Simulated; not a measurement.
# What HF and r²SCAN cost for CH6Sn2

CH6Sn2 has 9 atoms, and is taken here as neutral and with spin multiplicity 1. A run at the r²SCAN-D4/def2-SVP level (96 basis functions) finished in 4.2 s, on 1 thread of an Arm Neoverse V1.

Neighbour distances: Sn–Sn 3.40 Å, Sn–C 2.25 Å, Sn–H 1.93 to 2.03 Å, C–H 1.09 Å. No bond of normal length joins CH5Sn2 and H, which come within 2.13 Å. Single points, computed with an electronic-structure code. Each one ran with 1 thread of an Arm Neoverse V1.
- r²SCAN-D4 (def2-SVP, 96 functions; no search from other starts; core potential): 4.2 s; energy −470.33145 hartree
- HF (STO-3G, 65 functions): 2.0 s; energy −11967.29734 hartree

No ratio is drawn from the two times, since the runs differ in settings.

The r²SCAN-D4/def2-SVP run was launched with `dft run input.yaml --threads 1 --pin off --max-ram 2610MiB --events-out events.jsonl --progress --plain --runs-dir runs`.

Each time is the wall time of a single run on a shared host, where other jobs can slow it. The program was a development build of December 2026, and later builds may differ in speed. Unless noted, its times include a search for a lower state from other starts. The results hold for the settings shown, and need not be converged.
